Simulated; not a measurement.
# SiAsH2 at 12 levels of theory: results, times and hardware

SiAsH2 has 4 atoms, and is taken here with a charge of +1 and with spin multiplicity 5, which need not be its ground state. A run at the CCSDTQ/cc-pVDZ level (55 basis functions) took 62 s, on one NVIDIA H100 GPU and 2 threads of an AMD EPYC 7R13 (Zen 3). Every run below took under five minutes.

Neighbour distances: Si–As 2.43 Å, As–H 1.53 Å, Si–H 1.50 Å. Single points, run with an electronic-structure code.

| Method | Basis | Energy (hartree) | Correlation energy (hartree) | Wall time | Hardware | Notes |
| --- | --- | --- | --- | --- | --- | --- |
| PBE | cc-pVTZ (105 functions) | −2525.63801 | – | 3.0 s | 1 × NVIDIA H100 + 2 threads, AMD EPYC 7R13 (Zen 3) | unrestricted |
| revPBE | cc-pVTZ (105 functions) | −2525.89612 | – | 4.4 s | 1 × NVIDIA H100 + 2 threads, AMD EPYC 7R13 (Zen 3) | unrestricted |
| r²SCAN | cc-pVTZ (105 functions) | −2526.09213 | – | 5.5 s | 1 × NVIDIA H100 + 2 threads, AMD EPYC 7R13 (Zen 3) | unrestricted; also forces |
| HF | cc-pVTZ (105 functions) | −2523.93865 | – | 1.7 s | 1 thread, AMD EPYC 7R13 (Zen 3) | unrestricted |
| B3LYP | cc-pVTZ (105 functions) | −2526.18272 | – | 2.0 s | 1 × NVIDIA H100 + 2 threads, AMD EPYC 7R13 (Zen 3) | unrestricted |
| PBE0 | cc-pVTZ (105 functions) | −2525.73230 | – | 6.5 s | 1 × NVIDIA H100 + 2 threads, AMD EPYC 7R13 (Zen 3) | unrestricted; also forces |
| ωB97M-V | cc-pVTZ (105 functions) | −2525.96702 | – | 7.5 s | 1 × NVIDIA H100 + 2 threads, AMD EPYC 7R13 (Zen 3) | unrestricted; also forces |
| B2PLYP | cc-pVTZ (105 functions) | −2525.58655 | – | 7.0 s | 1 × NVIDIA H100 + 2 threads, AMD EPYC 7R13 (Zen 3) | 19 frozen orbitals; unrestricted |
| RPA@PBE | cc-pVTZ (105 functions) | −2524.26717 | −0.36514 | 2.8 s | 1 × NVIDIA H100 + 2 threads, AMD EPYC 7R13 (Zen 3) | 19 frozen orbitals; unrestricted |
| CCSD(T) | cc-pVTZ (105 functions) | −2524.14007 | −0.20139 | 12 s | 1 × NVIDIA H100 + 2 threads, AMD EPYC 7R13 (Zen 3) | 19 frozen orbitals; unrestricted; also forces |
| CCSDT(Q) | cc-pVTZ (105 functions) | −2524.14207 | −0.20339 | 18 s | 1 × NVIDIA H100 + 2 threads, AMD EPYC 7R13 (Zen 3) | 19 frozen orbitals; unrestricted |
| CCSDTQ | cc-pVDZ (55 functions) | −2524.01937 | −0.17194 | 62 s | 1 × NVIDIA H100 + 2 threads, AMD EPYC 7R13 (Zen 3) | 19 frozen orbitals; restricted open-shell |

No ratio to PBE/cc-pVTZ is drawn for the higher levels, because of different settings or searches for a lower state. CCSDT(Q)/cc-pVTZ lies 2.00 millihartree below CCSD(T)/cc-pVTZ.

The CCSDTQ/cc-pVDZ run was launched with `dft run in.yaml --threads 2 --pin off --events-out ev --progress --plain --max-ram 24576MiB --backend cuda --devices 0, --max-vram 18GiB`.

Times are wall-clock times, each measured once on a shared host, where other jobs can slow it. Other jobs may have used the GPU too. The program was a development build of December 2026, and later builds may differ in speed. Unless noted, its times include a search for a lower state from other starts. Results belong to these settings; their convergence is not shown here.
